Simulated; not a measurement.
Timings for CH4FGaO: r²SCAN, CCSD(T) and more

CH4FGaO (SMILES [OH2+][Ga][CH2]F) has 8 atoms, and is taken here with a charge of +1 and with spin multiplicity 2. A run at the CCSD(T)/def2-SVP level (94 basis functions) finished in 19 s, on 2 threads of an Intel Xeon Platinum 8488C (Sapphire Rapids). Every run below took under a minute.

Neighbour distances include: Ga–O 2.08 Å, Ga–C 2.12 Å, C–F 1.35 Å, O–H 0.97 Å. Single points, computed with an electronic-structure code. Settings: unrestricted. Each one ran with 2 threads of an Intel Xeon Platinum 8488C (Sapphire Rapids).

Method   Basis                       Energy (hartree)  Correlation energy (hartree)  Wall time  Notes
MP2      def2-TZVPP (197 functions)  −2138.44394       −0.85142                      4.8 s      12 frozen orbitals
CCSD(T)  def2-SVP (94 functions)     −2137.81049       −0.73257                      19 s       12 frozen orbitals

No ratio is drawn from the two times, since the runs differ in settings.

Another geometry was used too. Neighbour distances include: Ga–O 2.23 Å, Ga–C 2.47 Å, C–F 1.36 Å, O–H 0.97 Å. Single point, run with an electronic-structure code. Settings: def2-SVP (94 functions); unrestricted; no search from other starts. r²SCAN-D4 took 3.3 s on 2 threads of an Intel Xeon Platinum 8488C (Sapphire Rapids). Result: energy −2139.61525 hartree.

The CCSD(T)/def2-SVP run was launched with:
    dft run input.yaml --threads 2 --pin off --max-ram 4350MiB --events-out events.jsonl --progress --plain --runs-dir runs

Times are wall-clock times, each measured once on a shared host, where other jobs can slow it. The times of the program are those of a development build of December 2026. Unless noted, its times include a search for a lower state from other starts. The results hold for the settings shown, and need not be converged.
